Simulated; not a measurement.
What r²SCAN and CCSD(T) cost for C2H7InO3

C2H7InO3 has 13 atoms, and is taken here as neutral and with spin multiplicity 1. A run at the CCSD(T)/def2-SVP level (131 basis functions) finished in 85 s, on 2 threads of an Intel Xeon at 2.5 GHz (Skylake/Cascade Lake).

Neighbour distances include: In–O 2.00 to 2.52 Å, In–C 2.16 Å, C–O 1.44 Å, C–C 1.53 Å. Single points, run with an electronic-structure code. Settings: core potential. Each run used 2 threads of an Intel Xeon at 2.5 GHz (Skylake/Cascade Lake).

Method   Basis                       Energy (hartree)  Correlation energy (hartree)  Wall time  Notes
MP2      def2-TZVPP (303 functions)  −495.13480        −1.37907                      31 s       9 frozen orbitals
CCSD(T)  def2-SVP (131 functions)    −494.38968        −1.01901                      85 s       9 frozen orbitals

No cost ratio is given, since the runs differ in settings.

Another geometry was used too. Neighbour distances include: In–O 1.97 to 2.58 Å, In–C 2.24 Å, C–O 1.42 Å, C–C 1.52 Å. Single point, run with an electronic-structure code. Settings: def2-SVP (131 functions); no search from other starts; core potential. r²SCAN-D4 took 5.1 s on 2 threads of an Intel Xeon at 2.5 GHz (Skylake/Cascade Lake). Result: energy −495.91440 hartree.

The CCSD(T)/def2-SVP run was launched with:
    dft run input.yaml --threads 2 --pin off --max-ram 4350MiB --events-out events.jsonl --progress --plain --runs-dir runs

Times are wall-clock times, each measured once on a host shared with other jobs, which makes it rough. The times of the program are those of a development build of December 2026. Unless noted, its times include a search for a lower state from other starts. The results hold for the settings shown, and need not be converged.
